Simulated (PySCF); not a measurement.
[The picture that belongs here is missing.]

C2H4O, SMILES `CC=O`. Change of the electron density in a uniform field of 0.26 V/Å, surfaces at ±0.0015 e/Å³ (orange: gain, blue: loss).

Method: PBE0/def2-SVPD; geometry: GFN2-xTB; program: PySCF.

Question: Along which Cartesian direction does the field point?

Answer: Along +x: electrons gather on the −x side, against the field.

Question: What dipole is induced, and what polarisability does it imply?

Answer: The induced dipole is 0.44 D (+0.44 D along the field); α along this axis is 35 bohr³ (5.2 Å³).

Question: Which atoms gain and lose the most charge?

Answer: O3 gains most (−0.019 e in Hirshfeld charge), H6 loses most (+0.007 e); 0.041 electrons are displaced in all.
